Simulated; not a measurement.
# What r²SCAN and PBE0 cost for C4H8GeN2

C4H8GeN2 (SMILES Cc1ncc[n]1[GeH3]) has 15 atoms, and is taken here as neutral and with spin multiplicity 3, which need not be its ground state. A run at the PBE0/def2-SVPD level (222 basis functions) took 31 s, on 2 threads of an Arm Neoverse V2. Every run below took under a minute.

Neighbour distances include: Ge–N 1.88 Å, C–N 1.32 to 1.39 Å, C–C 1.37 to 1.49 Å, Ge–H 1.53 to 1.54 Å. Single point, run with an electronic-structure code. Settings: def2-SVPD (222 functions); unrestricted. PBE0 took 31 s on 2 threads of an Arm Neoverse V2. Result: energy −2342.58070 hartree.

Another geometry was used too. Neighbour distances include: Ge–N 1.83 Å, C–N 1.30 to 1.38 Å, C–C 1.36 to 1.48 Å, Ge–H 1.49 to 1.50 Å. Single point, run with an electronic-structure code. Settings: def2-SVP (156 functions); unrestricted; no search from other starts. r²SCAN-D4 took 11 s on 2 threads of an Arm Neoverse V2. Result: energy −2342.97320 hartree.

The PBE0/def2-SVPD run was launched with `dft run input.yaml --threads 2 --pin off --max-ram 5220MiB --events-out events.jsonl --progress --plain --runs-dir runs`.

Times are wall-clock times, each measured once on a shared host, where other jobs can slow it. The program was a development build of December 2026, and later builds may differ in speed. Unless noted, its times include a search for a lower state from other starts. The results hold for the settings shown, and need not be converged.
